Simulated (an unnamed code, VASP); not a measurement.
# How long does r²SCAN take for Cd4Te3Se?

The system is a crystal of composition Cd4Te3Se. A relaxation of cell and atoms at the r²SCAN+rVV10 level (8 atoms, 6×6×6 k mesh) finished in 77 s in the unnamed code, on 4 threads of an Intel Xeon 6975P-C (Granite Rapids).

Starting cell: 8 atoms, space group R-3m, edges of 13.963 Å, angles of 17.1°, 25.80 Å³ per atom. Relaxation of cell and atoms, computed with the unnamed code. Further output: fields on a grid. Settings: plane waves to 500 eV with PAW; a 6×6×6 k mesh; no spin polarisation. r²SCAN+rVV10 took 77 s on 4 threads of an Intel Xeon 6975P-C (Granite Rapids). Result: relaxed volume 26.34 Å³/atom, no gap.

Another cell: 8 atoms, space group Cm, edges of 13.931, 13.940 and 13.932 Å, angles of 17.2°, 25.86 Å³ per atom. Single point with forces and stress, computed with VASP 6.6.1. Settings: plane waves to 500 eV with PAW (Cd, Se, Te); a 6×6×6 k mesh; no spin polarisation; PBEsol. Result: no gap, pressure 0.3 GPa, largest force 0.014 eV/Å.

The r²SCAN+rVV10 run was launched with `dft run input.yaml --threads 4 --pin off --max-ram 4608MiB --backend cpu --events-out ev --progress --plain --runs-dir out`.

Times are wall-clock times, each measured once on a shared host, where other jobs can slow it. The unnamed code was a development build of December 2026, and later builds may differ in speed. Results belong to these settings; their convergence is not shown here.
